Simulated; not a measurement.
# Timings for CH3NO2Si: BLYP, CCSD(T) and more

CH3NO2Si (SMILES N[SiH]1OC1=O) has 8 atoms, and is taken here as neutral and with spin multiplicity 1. A run at the CCSD(T)/def2-TZVPP level (208 basis functions) finished in 63 s, on 2 threads of an Intel Xeon Platinum 8488C (Sapphire Rapids).

Neighbour distances include: Si–O 1.70 Å, Si–N 1.68 Å, Si–C 1.81 Å, C–O 1.18 to 1.40 Å. Single points, run with an electronic-structure code. Each run used 2 threads of an Intel Xeon Platinum 8488C (Sapphire Rapids).

| Method | Basis | Energy (hartree) | Correlation energy (hartree) | HOMO–LUMO gap (eV) | Dipole (D) | Wall time | Notes |
| --- | --- | --- | --- | --- | --- | --- | --- |
| BLYP-D4 | def2-TZVPP (208 functions) | −534.72095 | – | 4.05 | – | 1.9 s |  |
| revPBE-D4 | def2-TZVPP (208 functions) | −534.63887 | – | 4.04 | – | 1.8 s |  |
| B97M-V | def2-TZVPP (208 functions) | −534.62425 | – | 4.57 | – | 6.0 s |  |
| r²SCAN-D4 | def2-TZVPP (208 functions) | −534.60626 | – | 4.47 | 5.27 | 3.5 s | also forces |
| HSE06-D4 | def2-TZVPP (208 functions) | −534.34822 | – | 5.61 | – | 2.8 s |  |
| PBE0-D4 | def2-TZVPP (208 functions) | −534.36608 | – | 6.40 | – | 2.3 s |  |
| ωB97X-V | def2-TZVPP (208 functions) | −534.62356 | – | 10.96 | – | 7.0 s |  |
| PBE-QIDH | def2-TZVPP (208 functions) | −534.23811 | – | – | – | 4.8 s | 9 frozen orbitals |
| MP2 | def2-TZVPD (224 functions) | −533.98460 | −1.11968 | – | – | 4.4 s | no frozen orbitals; density fitting; also forces |
| RPA@PBE | def2-TZVPP (208 functions) | −534.25989 | −1.46216 | – | – | 4.0 s | 9 frozen orbitals |
| CCSD(T) | def2-TZVPP (208 functions) | −533.86005 | −0.99457 | – | – | 63 s | 9 frozen orbitals |

With matching settings and hardware, PBE-QIDH/def2-TZVPP took about 2.6 times as long as BLYP-D4/def2-TZVPP, RPA@PBE/def2-TZVPP about 2.2 times and CCSD(T)/def2-TZVPP about 34 times. No ratio to BLYP-D4/def2-TZVPP is drawn for r²SCAN-D4/def2-TZVPP or MP2/def2-TZVPD, since the runs differ in settings.

The CCSD(T)/def2-TZVPP run was launched with `dft run in.yaml --threads 2 --pin off --events-out ev --progress --plain --max-ram 4352MiB`.

Each time is the wall time of a single run on a shared host, where other jobs can slow it. The times of the program are those of a development build of December 2026. Unless noted, its times include a search for a lower state from other starts. The results hold for the settings shown, and need not be converged.
